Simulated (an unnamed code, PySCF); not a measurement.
What PBE and B3LYP cost for C3H7B

C3H7B (SMILES BCC=C) has 11 atoms, and is taken here as neutral and with spin multiplicity 1. An NMR calculation at the B3LYP/pcSseg-2 level (242 basis functions) took 18 s in PySCF, on 1 thread of an Arm Neoverse V2.

Neighbour distances: C–C 1.33 to 1.49 Å, B–C 1.55 Å, C–H 1.09 to 1.12 Å, B–H 1.21 Å. NMR calculations, run with PySCF 2.14.0 (with in-house routines). Settings: pcSseg-2 (242 functions); density fitting.

Method  Mean C shielding (ppm)  Mean H shielding (ppm)  HOMO–LUMO gap (eV)  Wall time  Hardware
BP86    71.8                    25.86                   3.85                26 s       1 thread, Arm Neoverse V2
PBE     71.4                    25.76                   3.80                25 s       1 thread, Arm Neoverse V2
B3LYP   71.6                    26.17                   5.47                18 s       1 thread, Arm Neoverse V2
PBE0    76.5                    25.94                   5.94                37 s       1 thread, Arm Neoverse N1

With matching settings and hardware, B3LYP took about 0.72 times as long as PBE. A ratio under one can come from fewer iterations or a quieter host. No ratio to PBE is drawn for PBE0, since the runs differ in hardware.

Another geometry was used too. Neighbour distances: C–C 1.32 to 1.49 Å, B–C 1.57 Å, C–H 1.08 to 1.10 Å, B–H 1.17 Å. Single point, run with the unnamed code. Settings: def2-SVP (91 functions); no search from other starts. r²SCAN-D4 result: energy −143.11962 hartree.

The r²SCAN-D4/def2-SVP run was launched with:
    dft run input.yaml --threads 2 --pin off --max-ram 4350MiB --events-out events.jsonl --progress --plain --runs-dir runs

Times are wall-clock times, each measured once on a host shared with other jobs, which makes it rough. Results belong to these settings; their convergence is not shown here.
